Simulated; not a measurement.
# The cost of calculations on BSi8H16

BSi8H16 has 25 atoms, and is taken here with a charge of −1 and with spin multiplicity 1. A run at the B3LYP-D4/def2-TZVP level (423 basis functions) finished in 3.6 s, on one NVIDIA H100 GPU and 2 threads of an AMD EPYC 7R13 (Zen 3), building on an earlier run. Every run below took under ten seconds.

Neighbour distances: Si–Si 2.35 to 2.40 Å, B–Si 2.00 to 2.06 Å, Si–H 1.51 to 1.52 Å, B–H 1.27 Å. Single points, computed with an electronic-structure code. Settings: def2-TZVP (423 functions); no search from other starts; density fitting. Each run used one NVIDIA H100 GPU and 2 threads of an AMD EPYC 7R13 (Zen 3).

| Method | Energy (hartree) | HOMO–LUMO gap (eV) | Wall time | Notes |
| --- | --- | --- | --- | --- |
| PBE-D4 | −2349.36435 | 2.79 | 3.2 s | started from an earlier run |
| B3LYP-D4 | −2350.81211 | 4.10 | 3.6 s | started from an earlier run |
| PBE0-D4 | −2349.60751 | 4.37 | 3.0 s |  |

No ratio to PBE-D4 is drawn for B3LYP-D4 or PBE0-D4, because of different settings or a start from an earlier run.

The B3LYP-D4 run was launched with `dft run in.yaml --threads 2 --pin off --events-out ev --progress --plain --max-ram 31744MiB --backend cuda --devices 0, --max-vram 18GiB`.

Each time is the wall time of a single run on a shared host, where other jobs can slow it. Other jobs may have used the GPU too. The program was a development build of December 2026, and later builds may differ in speed. Results belong to these settings; their convergence is not shown here.
